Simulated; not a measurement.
Timings for FeCo2: PBE, RPA@PBE and more

FeCo2 has 3 atoms, and is taken here as neutral and with spin multiplicity 7, which need not be its ground state. A run at the RPA@PBE/def2-TZVP level (135 basis functions) took 9.0 s, on 4 threads of an Intel Xeon Platinum 8488C (Sapphire Rapids), building on an earlier run. Every run below took under five minutes.

Neighbour distances: Co–Co 2.63 Å, Fe–Co 2.33 Å. Single points, computed with an electronic-structure code. Settings: unrestricted; no search from other starts. Each run used 4 threads of an Intel Xeon Platinum 8488C (Sapphire Rapids).

Method      Basis                      Energy (hartree)  Correlation energy (hartree)  Dipole (D)  Wall time  Notes
BLYP-D4     def2-TZVP (135 functions)  −4029.49360       –                             –           9.0 s      started from an earlier run
PBE-D4      def2-TZVP (135 functions)  −4028.55226       –                             –           10 s       started from an earlier run
r²SCAN-D4   def2-TZVP (135 functions)  −4029.16470       –                             0.39        67 s       started from an earlier run; also forces
HF          6-31G (81 functions)       −4024.42722       –                             –           4.3 s
LC-ωPBE     def2-TZVP (135 functions)  −4028.55547       –                             –           57 s       started from an earlier run
PBE0-D4     def2-TZVP (135 functions)  −4028.50023       –                             –           97 s       started from an earlier run
r²SCANh-D4  def2-TZVP (135 functions)  −4029.10065       –                             –           2.2 min    started from an earlier run
PBE-QIDH    def2-TZVP (135 functions)  −4027.93743       –                             –           2.4 min    15 frozen orbitals; started from an earlier run
MP2         def2-TZVP (135 functions)  −4026.56016       −1.46331                      –           55 s       15 frozen orbitals; started from an earlier run
RPA@PBE     def2-TZVP (135 functions)  −4027.07081       −2.63332                      –           9.0 s      15 frozen orbitals; started from an earlier run

No ratio to PBE-D4/def2-TZVP is drawn for the higher levels, because of different settings or a start from an earlier run. ⟨S²⟩ of the unrestricted determinant reaches 14.20, against 12.00 for a pure spin state.

The RPA@PBE/def2-TZVP run was launched with:
    dft run in.yaml --threads 4 --pin off --events-out ev --progress --plain --max-ram 3916MiB

Times are wall-clock times, each measured once on a host shared with other jobs, which makes it rough. The program was a development build of December 2026, and later builds may differ in speed. Results belong to these settings; their convergence is not shown here.
